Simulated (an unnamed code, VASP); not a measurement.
# The cost of calculations on MoPbTe4

The system is a crystal of composition MoPbTe4. A relaxation of cell and atoms at the r²SCAN+rVV10 level (6 atoms, 6×6×6 k mesh) finished in 49 min in VASP, with 1 MPI rank on an Intel Xeon.

Starting cell: 6 atoms, space group F-43m, edges of 6.118 Å, angles of 60°, 26.98 Å³ per atom. Relaxation of cell and atoms, computed with VASP 6.6.1. Settings: plane waves to 550 eV with PAW (Mo_sv, Pb_d, Te); a 6×6×6 k mesh; no spin polarisation. r²SCAN+rVV10 took 49 min with 1 MPI rank on an Intel Xeon. Result: relaxed volume 28.10 Å³/atom, no gap.

The time of r²SCAN+rVV10 includes a first relaxation with PBE, which took 6.9 min.

Starting cell: 6 atoms, space group F-43m, edges of 6.817 Å, angles of 60°, 37.34 Å³ per atom. Relaxation of cell and atoms, computed with the unnamed code. Settings: plane waves to 420 eV with PAW; a 4×4×4 k mesh; no spin polarisation; PBEsol. Result: relaxed volume 26.98 Å³/atom, no gap.

Each step of the r²SCAN+rVV10 run was launched with `mpirun -np 1 vasp_std > vasp.out`.

Times are wall-clock times, each measured once on a host shared with other jobs, which makes it rough. The results hold for the settings shown, and need not be converged.
